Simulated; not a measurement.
# Timings for B5N4H16: PBE, RPA@PBE and more

B5N4H16 has 25 atoms, and is taken here with a charge of −1 and with spin multiplicity 1. A run at the RPA@PBE/def2-TZVP level (375 basis functions) needed 14 s, on one NVIDIA H100 GPU and 2 threads of an AMD EPYC 7R13 (Zen 3), building on an earlier run.

Neighbour distances: B–N 1.57 to 1.60 Å, N–H 1.02 Å, B–H 1.23 to 1.24 Å. Single points, run with an electronic-structure code. Settings: no search from other starts. Hardware for each run: one NVIDIA H100 GPU and 2 threads of an AMD EPYC 7R13 (Zen 3).

| Method | Basis | Energy (hartree) | Correlation energy (hartree) | HOMO–LUMO gap (eV) | Wall time | Notes |
| --- | --- | --- | --- | --- | --- | --- |
| BLYP-D4 | def2-TZVP (375 functions) | −353.17025 | – | 4.59 | 13 s | started from an earlier run |
| PBE-D4 | def2-TZVP (375 functions) | −352.82223 | – | 4.61 | 15 s | started from an earlier run; also forces |
| r²SCAN-D4 | def2-TZVP (375 functions) | −353.09708 | – | 5.42 | 12 s | started from an earlier run |
| HF | 6-31G (113 functions) | −350.61268 | – | 14.49 | 9.0 s |  |
| B3LYP-D4 | 6-31G (113 functions) | −353.13531 | – | 7.03 | 4.6 s |  |
| PBE0-D4 | def2-TZVP (375 functions) | −352.88601 | – | 6.74 | 3.6 s | started from an earlier run |
| ωB97M-V | def2-TZVP (375 functions) | −353.13201 | – | 10.46 | 12 s | started from an earlier run |
| MP2 | def2-TZVP (375 functions) | −352.35247 | −1.45907 | – | 15 s | 9 frozen orbitals; started from an earlier run |
| RPA@PBE | def2-TZVP (375 functions) | −353.23721 | −2.43352 | – | 14 s | 9 frozen orbitals; started from an earlier run |

No ratio to PBE-D4/def2-TZVP is drawn for the higher levels, since the runs differ in settings. A busy host probably lengthened several of these runs.

The RPA@PBE/def2-TZVP run was launched with `dft run in.yaml --threads 2 --pin off --events-out ev --progress --plain --max-ram 32768MiB --backend cuda --devices 0, --max-vram 18GiB`.

Each time is the wall time of a single run on a shared host, where other jobs can slow it. Other jobs may have used the GPU too. The times of the program are those of a development build of December 2026. The results hold for the settings shown, and need not be converged.
